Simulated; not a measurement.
Cd9H24Te9: results and run times by method

Cd9H24Te9 has 42 atoms, and is taken here with a charge of +1 and with spin multiplicity 2. A run at the PBE0-D4/def2-TZVP level (954 basis functions) took 80 s, on one NVIDIA H100 GPU and 4 threads of an AMD EPYC 7R13 (Zen 3). Every run below took under five minutes.

Neighbour distances: Cd–Te 2.89 to 3.43 Å, Te–H 1.67 Å, Cd–H 1.68 to 1.70 Å. Single points, run with an electronic-structure code. Settings: def2-TZVP (954 functions); unrestricted; no search from other starts; density fitting; core potential. Each one ran with one NVIDIA H100 GPU and 4 threads of an AMD EPYC 7R13 (Zen 3).

Method   Energy (hartree)  Wall time  Notes
PBE-D4   −3936.36643       36 s       started from an earlier run
PBE0-D4  −3936.44291       80 s

No ratio is drawn from the two times, since the runs differ in settings.

The PBE0-D4 run was launched with:
    dft run in.yaml --threads 4 --pin off --events-out ev --progress --plain --max-ram 66560MiB --backend cuda --devices 0, --max-vram 37GiB

Times are wall-clock times, each measured once on a host shared with other jobs, which makes it rough. Other jobs may have used the GPU too. The program was a development build of December 2026, and later builds may differ in speed. Results belong to these settings; their convergence is not shown here.
